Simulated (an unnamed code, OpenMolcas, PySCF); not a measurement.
# Timings for CSSe: PBE, CCSD(T) and more

CSSe has 3 atoms, and is taken here with a charge of +1 and with spin multiplicity 2. A run at the CCSD(T)/cc-pVTZ level (107 basis functions) needed 55 s in the unnamed code, on 1 thread of an Arm Neoverse V2.

Neighbour distances: C–Se 1.69 Å, C–S 1.54 Å. Single points, computed with the unnamed code. Settings: unrestricted. Hardware for each run: 1 thread of an Arm Neoverse V2.

| Method | Basis | Energy (hartree) | Correlation energy (hartree) | Wall time | Notes |
| --- | --- | --- | --- | --- | --- |
| PBE | cc-pVTZ (107 functions) | −2836.99634 | – | 75 s |  |
| revPBE | cc-pVTZ (107 functions) | −2837.29604 | – | 74 s |  |
| r²SCAN | cc-pVTZ (107 functions) | −2837.50651 | – | 87 s |  |
| HF | cc-pVTZ (107 functions) | −2834.98967 | – | 18 s |  |
| B3LYP | cc-pVTZ (107 functions) | −2837.61541 | – | 1.7 min |  |
| HSE06 | cc-pVTZ (107 functions) | −2837.08689 | – | 3.1 min |  |
| PBE0 | cc-pVTZ (107 functions) | −2837.09231 | – | 98 s |  |
| B2PLYP | STO-3G (32 functions) | −2805.51396 | – | 78 s | 15 frozen orbitals |
| MP2 | cc-pVTZ (107 functions) | −2835.46184 | −0.47216 | 20 s | 15 frozen orbitals |
| RPA@PBE | cc-pVTZ (107 functions) | −2835.74120 | −0.80608 | 3.4 min | 15 frozen orbitals |
| CCSD(T) | cc-pVTZ (107 functions) | −2835.52711 | −0.53743 | 55 s | 15 frozen orbitals |
| CCSDT | STO-3G (32 functions) | −2804.05907 | −0.15609 | 5.7 s | 15 frozen orbitals |
| CCSDT(Q) | STO-3G (32 functions) | −2804.06053 | −0.15755 | 11 s | 15 frozen orbitals |
| full CI | STO-3G (32 functions) | −2804.06062 | – | 1.7 min | 15 frozen orbitals |

No ratio to PBE/cc-pVTZ is drawn for the higher levels, because of different settings or searches for a lower state. ⟨S²⟩ of the unrestricted determinant reaches 1.15, against 0.75 for a pure spin state. MP2/cc-pVTZ gives 88 % of the correlation energy of CCSD(T)/cc-pVTZ.

The geometry is the same as above. Single points, computed with PySCF 2.14.0. Settings: cc-pVTZ (107 functions); unrestricted. Each one ran with 1 thread of an Arm Neoverse V1.

| Method | Energy (hartree) | Notes |
| --- | --- | --- |
| PBE | −2836.99634 |  |
| r²SCAN | −2837.50651 |  |
| B3LYP | −2837.61541 |  |
| B2PLYP | −2837.01695 | 15 frozen orbitals |

The geometry is the same as above. Single points, computed with OpenMolcas 26.06. Settings: cc-pVTZ (107 functions); unrestricted. Each one ran with 1 thread of an Arm Neoverse V2.

| Method | Energy (hartree) |
| --- | --- |
| PBE | −2836.99634 |
| r²SCAN | −2837.50635 |
| HF | −2834.98967 |
| B3LYP | −2837.61541 |

⟨S²⟩ of the unrestricted determinant reaches 1.05, against 0.75 for a pure spin state.

The CCSD(T)/cc-pVTZ run was launched with `dft run run.yaml --threads 1 --pin off --max-ram 3480MiB --events-out events.jsonl --progress --plain --runs-dir runs`.

Each time is the wall time of a single run on a host shared with other jobs, which makes it rough. The unnamed code was a development build of December 2026, and later builds may differ in speed. Unless noted, its times include a search for a lower state from other starts. Results belong to these settings; their convergence is not shown here.
